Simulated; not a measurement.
# Timings for SnSiH2OCl: HF and r²SCAN

SnSiH2OCl has 6 atoms, and is taken here as neutral and with spin multiplicity 2. A run at the r²SCAN-D4/def2-SVP level (86 basis functions) finished in 3.6 s, on 2 threads of an Intel Xeon Platinum 8259CL (Cascade Lake). Every run below took under ten seconds.

Neighbour distances include: Sn–Si 2.63 Å, Sn–O 2.56 Å, Si–O 1.54 Å, Sn–H 1.91 Å. No bond of normal length joins HCl and SnSiHO, which come within 1.77 Å. Single points, computed with an electronic-structure code. Settings: unrestricted. Each one ran with 2 threads of an Intel Xeon Platinum 8259CL (Cascade Lake).

| Method | Basis | Energy (hartree) | Wall time | Notes |
| --- | --- | --- | --- | --- |
| r²SCAN-D4 | def2-SVP (86 functions) | −1040.08877 | 3.6 s | no search from other starts; core potential |
| HF | STO-3G (52 functions) | −6778.35592 | 6.3 s |  |

No cost ratio is given, since the runs differ in settings. ⟨S²⟩ of the unrestricted determinant reaches 1.09, against 0.75 for a pure spin state.

The r²SCAN-D4/def2-SVP run was launched with `dft run input.yaml --threads 2 --pin off --max-ram 4350MiB --events-out events.jsonl --progress --plain --runs-dir runs`.

Times are wall-clock times, each measured once on a host shared with other jobs, which makes it rough. The program was a development build of December 2026, and later builds may differ in speed. Unless noted, its times include a search for a lower state from other starts. The results hold for the settings shown, and need not be converged.
